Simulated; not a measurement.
# Timings for Si16C15O: PBE, HSE06 and more

The system is a supercell of composition Si16C15O. A run at the HSE06 level (32 atoms, 1×1×1 shifted k mesh) took 5.7 s, on 8 threads of an Intel Xeon 6975P-C (Granite Rapids), building on an earlier run. Every run below took under ten seconds.

Cell: 32 atoms, edges of 7.586 Å, angles of 109.5°, 10.50 Å³ per atom. Single points with forces, computed with an electronic-structure code. Settings: a 1×1×1 shifted k mesh; no spin polarisation. Hardware for each run: 8 threads of an Intel Xeon 6975P-C (Granite Rapids).

| Method | Basis | Gap (eV) | Largest force (eV/Å) | Wall time | Notes |
| --- | --- | --- | --- | --- | --- |
| PBE | PAW (an earlier set), 550 eV | 1.26 | 0.018 | 1.1 s |  |
| r²SCAN | PAW (an earlier set), 500 eV | 1.43 | 0.291 | 1.6 s |  |
| HSE06 | PAW (an earlier set), 420 eV | 1.95 | 0.269 | 5.7 s | started from an earlier run; also populations and analysis of states |

No ratio to PBE is drawn for r²SCAN or HSE06, since the runs differ in settings. At one k point in this cell, the results of HSE06 may be off.

The HSE06 run was launched with `dft run input.yaml --threads 8 --pin off --max-ram 18841MiB --backend cpu --events-out ev --progress --plain --runs-dir out`.

Times are wall-clock times, each measured once on a host shared with other jobs, which makes it rough. The program was a development build of December 2026, and later builds may differ in speed. Gaps lie between the cell's highest filled and lowest empty level on the k mesh. The 1×1×1 mesh is coarse, and a denser one would cost more. The results hold for the settings shown, and need not be converged.
